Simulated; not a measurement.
# How long does CCSD(T) take for CdO2?

CdO2 has 3 atoms, and is taken here as neutral and with spin multiplicity 3, which need not be its ground state. A run at the CCSD(T)/def2-TZVPP level (118 basis functions) finished in 18 s, on 4 threads of an Arm Neoverse V1, building on an earlier run. Every run below took under a minute.

Neighbour distances: O–O 1.21 Å. No bond of normal length joins Cd and O2, which come within 3.57 Å. Single points, computed with an electronic-structure code. Settings: unrestricted; no search from other starts. Each one ran with 4 threads of an Arm Neoverse V1.

| Method | Basis | Energy (hartree) | Correlation energy (hartree) | Wall time | Notes |
| --- | --- | --- | --- | --- | --- |
| BLYP-D4 | def2-TZVP (102 functions) | −318.14288 | – | 0.90 s | core potential; started from an earlier run |
| PBE-D4 | def2-TZVP (102 functions) | −318.03964 | – | 0.85 s | core potential; started from an earlier run |
| r²SCAN-D4 | def2-TZVP (102 functions) | −318.16057 | – | 2.1 s | core potential; started from an earlier run |
| HF | STO-3G (37 functions) | −5559.16823 | – | 0.35 s |  |
| CAM-B3LYP-D4 | def2-TZVP (102 functions) | −318.09705 | – | 1.1 s | core potential; started from an earlier run |
| HSE06-D4 | def2-TZVP (102 functions) | −318.00434 | – | 1.2 s | core potential; started from an earlier run |
| ωB97M-V | def2-TZVP (102 functions) | −318.06595 | – | 3.2 s | core potential; started from an earlier run |
| MP2 | def2-TZVP (102 functions) | −317.49634 | −0.93105 | 0.80 s | 2 frozen orbitals; core potential; started from an earlier run |
| RPA@PBE | def2-TZVP (102 functions) | −317.83238 | −1.31087 | 1.6 s | 2 frozen orbitals; core potential; started from an earlier run |
| CCSD(T) | def2-TZVPP (118 functions) | −317.71594 | −1.15065 | 18 s | 2 frozen orbitals; core potential; started from an earlier run |

No ratio to PBE-D4/def2-TZVP is drawn for the higher levels, because of different settings or a start from an earlier run.

The CCSD(T)/def2-TZVPP run was launched with `dft run in.yaml --threads 4 --pin off --events-out ev --progress --plain --max-ram 3916MiB`.

Times are wall-clock times, each measured once on a shared host, where other jobs can slow it. The times of the program are those of a development build of December 2026. Results belong to these settings; their convergence is not shown here.
